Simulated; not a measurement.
# What PBE and r²SCAN cost for LiAuSn

The system is a crystal of composition LiAuSn. A relaxation of cell and atoms at the r²SCAN level (6 atoms, 9×9×6 k mesh) finished in 1.7 min, on 1 thread of an Arm Neoverse V2.

Starting cell: 6 atoms, space group P6_3/mmc, edges of 4.701, 4.701 and 6.056 Å, angles of 90°, 90° and 120°, 19.32 Å³ per atom. Relaxations of cell and atoms, computed with an electronic-structure code. Settings: a 9×9×6 k mesh; no spin polarisation.

| Method | Basis | Relaxed volume (Å³/atom) | Gap (eV) | Wall time | Hardware |
| --- | --- | --- | --- | --- | --- |
| PBE | PAW, 420 eV | 19.99 | none | 40 s | 1 thread, Intel Xeon 6975P-C (Granite Rapids) |
| r²SCAN | PAW, 500 eV | 19.37 | none | 1.7 min | 1 thread, Arm Neoverse V2 |

No ratio is drawn from the two times, since the runs differ in hardware and settings.

The r²SCAN run was launched with `dft run input.yaml --threads 1 --pin off --max-ram 2560MiB --backend cpu --events-out ev --progress --plain --runs-dir out`.

Each time is the wall time of a single run on a host shared with other jobs, which makes it rough. The program was a development build of December 2026, and later builds may differ in speed. Results belong to these settings; their convergence is not shown here.
